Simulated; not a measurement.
# What PBE and CCSD(T) cost for C2H5O

C2H5O has 8 atoms, and is taken here with a charge of +1 and with spin multiplicity 1. A run at the CCSD(T)/def2-TZVPP level (163 basis functions) finished in 25 s, on 2 threads of an Arm Neoverse V1.

Neighbour distances include: C–O 1.53 Å, C–C 1.26 Å, O–H 0.98 Å, C–H 1.08 Å. No bond of normal length joins C2H3O and H2, which come within 2.81 Å. Single points, computed with an electronic-structure code. Settings: def2-TZVPP (163 functions). Each run used 2 threads of an Arm Neoverse V1.

| Method | Energy (hartree) | Correlation energy (hartree) | HOMO–LUMO gap (eV) | Wall time | Notes |
| --- | --- | --- | --- | --- | --- |
| PBE-D4 | −153.84862 | – | – | 1.3 s |  |
| r²SCAN-D4 | −153.94218 | – | – | 2.7 s |  |
| B3LYP-D4 | −154.04119 | – | – | 1.9 s |  |
| PBE0-D4 | −153.85006 | – | 8.08 | 1.7 s |  |
| ωB97M-V | −153.96353 | – | – | 5.5 s |  |
| CCSD(T) | −153.73074 | −0.61869 | – | 25 s | 3 frozen orbitals |

On like hardware and at like settings, r²SCAN-D4 took about 2.1 times as long as PBE-D4, ωB97M-V about 4.4 times and CCSD(T) about 19 times.

The CCSD(T) run was launched with `dft run in.yaml --threads 2 --pin off --events-out ev --progress --plain --max-ram 4352MiB`.

Times are wall-clock times, each measured once on a shared host, where other jobs can slow it. The times of the program are those of a development build of December 2026. Unless noted, its times include a search for a lower state from other starts. The results hold for the settings shown, and need not be converged.
